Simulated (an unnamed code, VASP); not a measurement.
# ZnSnCl4: results and run times by method

The system is a crystal of composition ZnSnCl4. A relaxation of cell and atoms at the r²SCAN+rVV10 level (6 atoms, 4×4×6 k mesh) took 39 min in VASP, with 1 MPI rank on an Intel Xeon.

Starting cell: 6 atoms, space group Cmmm, edges of 6.307, 6.307 and 3.797 Å, angles of 90°, 90° and 90.5°, 25.17 Å³ per atom. Relaxation of cell and atoms, computed with VASP 6.6.1. Settings: plane waves to 550 eV with PAW (Cl, Sn_d, Zn); a 4×4×6 k mesh; no spin polarisation. r²SCAN+rVV10 took 39 min with 1 MPI rank on an Intel Xeon. Result: relaxed volume 25.34 Å³/atom, gap 1.92 eV.

The time of r²SCAN+rVV10 includes a first relaxation with PBE, which took 8.8 min.

Starting cell: 6 atoms, space group Cmmm, edges of 6.199, 6.199 and 4.153 Å, angles of 90°, 90° and 91.4°, 26.59 Å³ per atom. Relaxation of cell and atoms, run with the unnamed code. Settings: plane waves to 420 eV with PAW; a 4×4×6 k mesh; no spin polarisation; PBEsol. Result: relaxed volume 25.17 Å³/atom, gap 1.60 eV.

Each step of the r²SCAN+rVV10 run was launched with `mpirun -np 1 vasp_std > vasp.out`.

Times are wall-clock times, each measured once on a shared host, where other jobs can slow it. The unnamed code was a development build of December 2026. Gaps are read on the k mesh, which can miss the band edges. Results belong to these settings; their convergence is not shown here.
